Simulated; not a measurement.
How long does HSE06 take for VSi63C64?

The system is a supercell of composition VSi63C64. A run at the HSE06 level (128 atoms, 1×1×1 shifted k mesh) took 84 s, on one NVIDIA H100 GPU and 4 threads of an AMD EPYC 7R13 (Zen 3), building on an earlier run. Every run below took under five minutes.

Cell: 128 atoms, edges of 12.388 Å, angles of 60°, 10.50 Å³ per atom. Single points with forces, computed with an electronic-structure code. Settings: spin-polarised; total moment held. Hardware for each run: one NVIDIA H100 GPU and 4 threads of an AMD EPYC 7R13 (Zen 3).

Method  Basis                         k mesh         Gap (eV)  Largest force (eV/Å)  Net moment (μB)  Wall time  Notes
PBE     PAW (an earlier set), 420 eV  1×1×1 shifted  0.15      0.003                 1.00             7.3 s      started from an earlier run
r²SCAN  PAW (an earlier set), 500 eV  2×2×2 shifted  0.58      0.144                 1.00             16 s
HSE06   PAW (an earlier set), 420 eV  1×1×1 shifted  –         0.172                 –                84 s       started from an earlier run; also populations, field gradients and analysis of states

No ratio to PBE is drawn for r²SCAN or HSE06, since the runs differ in settings. At one k point in this cell, the results of HSE06 may be off.

Each time is the wall time of a single run on a host shared with other jobs, which makes it rough. Other jobs may have used the GPU too. The times of the program are those of a development build of December 2026. With spin, its times can include a search for a lower state. Gaps lie between the cell's highest filled and lowest empty level on the k mesh. Some runs may not have reached the lowest state. The results hold for the settings shown, and need not be converged.
